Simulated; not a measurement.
# Timings for FeNiB: PBE and r²SCAN

The system is a crystal of composition FeNiB. A run at the r²SCAN level (6 atoms, 12×12×12 k mesh) finished in 97 s, on 4 threads of an Intel Xeon 6975P-C (Granite Rapids). Every run below took under five minutes.

Cell: 6 atoms, space group Fmmm, edges of 5.042, 4.174 and 4.104 Å, angles of 75°, 53.1° and 51.8°, 8.91 Å³ per atom. Single points with forces, stress, bands on a path, DOS, Bader charges, populations and fields on a grid, run with an electronic-structure code. Settings: a 12×12×12 k mesh; spin-polarised. Each run used 4 threads of an Intel Xeon 6975P-C (Granite Rapids).
- PBE (plane waves to 420 eV with PAW; started from an earlier run): 36 s; no gap, pressure 0.0 GPa, largest force 0.004 eV/Å, net moment 3.81 μB
- r²SCAN (plane waves to 500 eV with PAW): 97 s; no gap, pressure −1.3 GPa, largest force 0.034 eV/Å, net moment 5.05 μB

No ratio is drawn from the two times, since the runs differ in settings.

The r²SCAN run was launched with `dft run input.yaml --threads 4 --pin off --max-ram 8192MiB --backend cpu --events-out ev --progress --plain --runs-dir out`.

Times are wall-clock times, each measured once on a shared host, where other jobs can slow it. The program was a development build of December 2026, and later builds may differ in speed. With spin, its times can include a search for a lower state. Some runs may not have reached the lowest state. The results hold for the settings shown, and need not be converged.
